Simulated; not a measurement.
# Timings for CH3S2Si: PBE, CCSD(T) and more

CH3S2Si has 7 atoms, and is taken here with a charge of +1 and with spin multiplicity 1. A run at the CCSD(T)/def2-TZVPP level (199 basis functions) took 62 s, on 2 threads of an Arm Neoverse V1.

Neighbour distances include: Si–S 1.90 to 2.21 Å, C–S 1.65 Å, Si–C 1.80 Å, C–H 1.09 Å. No bond of normal length joins CHS2Si and H2, which come within 2.44 Å. Single points, computed with an electronic-structure code. Settings: def2-TZVPP (199 functions). Hardware for each run: 2 threads of an Arm Neoverse V1.

| Method | Energy (hartree) | Correlation energy (hartree) | HOMO–LUMO gap (eV) | Wall time | Notes |
| --- | --- | --- | --- | --- | --- |
| PBE-D4 | −1124.95238 | – | – | 3.6 s |  |
| r²SCAN-D4 | −1125.37801 | – | – | 6.5 s |  |
| B3LYP-D4 | −1125.54345 | – | – | 3.8 s |  |
| PBE0-D4 | −1125.03446 | – | 2.94 | 3.9 s |  |
| ωB97M-V | −1125.39770 | – | – | 12 s |  |
| CCSD(T) | −1124.00020 | −0.69261 | – | 62 s | 16 frozen orbitals |

At the same numerical settings on the same kind of machine, r²SCAN-D4 took about 1.8 times as long as PBE-D4, ωB97M-V about 3.3 times and CCSD(T) about 17 times.

The CCSD(T) run was launched with `dft run in.yaml --threads 2 --pin off --events-out ev --progress --plain --max-ram 4352MiB`.

Times are wall-clock times, each measured once on a host shared with other jobs, which makes it rough. The program was a development build of December 2026, and later builds may differ in speed. Unless noted, its times include a search for a lower state from other starts. Results belong to these settings; their convergence is not shown here.
